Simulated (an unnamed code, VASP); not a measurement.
# CrSi32C31: results and run times by method

The system is a supercell of composition CrSi32C31 with a charge of +1 per cell. A run at the HSE06 level (64 atoms, 1×1×1 shifted k mesh) needed 4.8 min in the unnamed code, on 7 threads of an Arm Neoverse V2.

Cell: 64 atoms, edges of 8.714 Å, angles of 90°, 10.34 Å³ per atom. Single points with forces, populations and analysis of states, run with the unnamed code. Settings: plane waves to 420 eV with PAW; a 1×1×1 shifted k mesh; spin-polarised; symmetry off.

| Method | Largest force (eV/Å) | Wall time | Hardware |
| --- | --- | --- | --- |
| HSE06 | 1.302 | 4.8 min | 7 threads, Arm Neoverse V2 |
| HSE06 | 0.450 | 18 s | 1 × NVIDIA GB200 + 8 threads, Arm Neoverse V2 |

No ratio is drawn from the two times, since the runs differ in hardware and settings. At one k point in this cell, the results of HSE06 (CPU) and HSE06 (GPU) may be off.

The cell is the same as above. Single point with forces, stress, populations and fields on a grid, computed with VASP 6.6.1. Settings: plane waves to 520 eV with PAW (C, Cr_pv, Si); a 1×1×1 shifted k mesh; spin-polarised; symmetry off; PBEsol. Result: no gap, largest force 0.338 eV/Å, net moment 0.30 μB.

The HSE06 (CPU) run was launched with `dft run in.yaml --threads 7 --pin off --max-ram 13300MiB --runs-dir r --events-out ev --progress --plain`.

Times are wall-clock times, each measured once on a shared host, where other jobs can slow it. Other jobs may have used the GPU too. The times of the unnamed code are those of a development build of December 2026. With spin, its times can include a search for a lower state. The 1×1×1 mesh is coarse, and a denser one would cost more. Results belong to these settings; their convergence is not shown here.
